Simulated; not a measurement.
C2H7GaO2: results and run times by method

C2H7GaO2 (SMILES C[CH2][Ga]([OH])[OH]) has 12 atoms, and is taken here as neutral and with spin multiplicity 1. A run at the CCSD(T)/def2-TZVPP level (270 basis functions) took 5.3 min, on 4 threads of an Arm Neoverse V2. Every run below took under ten minutes.

Neighbour distances include: Ga–O 1.79 Å, Ga–C 1.95 Å, C–C 1.52 Å, O–H 0.96 Å. Single points, computed with an electronic-structure code. Each one ran with 4 threads of an Arm Neoverse V2.

Method      Basis                       Energy (hartree)  Correlation energy (hartree)  HOMO–LUMO gap (eV)  Dipole (D)  Wall time  Notes
LDA         def2-TZVPP (270 functions)  −2151.03107       –                             5.68                –           1.4 s
BLYP-D4     def2-TZVPP (270 functions)  −2155.91270       –                             5.57                –           2.2 s
B97M-V      def2-TZVPP (270 functions)  −2155.48037       –                             6.24                –           11 s
r²SCAN-D4   def2-TZVPP (270 functions)  −2155.76650       –                             6.50                0.41        5.5 s      also forces
HSE06-D4    def2-TZVPP (270 functions)  −2155.37795       –                             7.24                –           3.7 s
PBE0-D4     def2-TZVPP (270 functions)  −2155.39065       –                             8.02                –           3.4 s
r²SCAN0-D4  def2-TZVPP (270 functions)  −2155.70972       –                             8.46                –           6.0 s
PBE-QIDH    def2-TZVPP (270 functions)  −2155.02163       –                             –                   –           6.0 s      13 frozen orbitals
MP2         def2-QZVPP (527 functions)  −2154.38575       −1.38056                      –                   –           27 s       13 frozen orbitals
RPA@PBE     def2-TZVPP (270 functions)  −2154.55634       −1.67743                      –                   –           7.5 s      13 frozen orbitals
CCSD(T)     def2-TZVPP (270 functions)  −2154.08563       −1.13217                      –                   –           5.3 min    13 frozen orbitals

On like hardware and at like settings, PBE-QIDH/def2-TZVPP took about 4.5 times as long as LDA/def2-TZVPP, RPA@PBE/def2-TZVPP about 5.6 times and CCSD(T)/def2-TZVPP about 240 times. No ratio to LDA/def2-TZVPP is drawn for r²SCAN-D4/def2-TZVPP or MP2/def2-QZVPP, since the runs differ in settings.

The CCSD(T)/def2-TZVPP run was launched with:
    dft run in.yaml --threads 4 --pin off --events-out ev --progress --plain --max-ram 10444MiB

Times are wall-clock times, each measured once on a host shared with other jobs, which makes it rough. The program was a development build of December 2026, and later builds may differ in speed. Unless noted, its times include a search for a lower state from other starts. The results hold for the settings shown, and need not be converged.
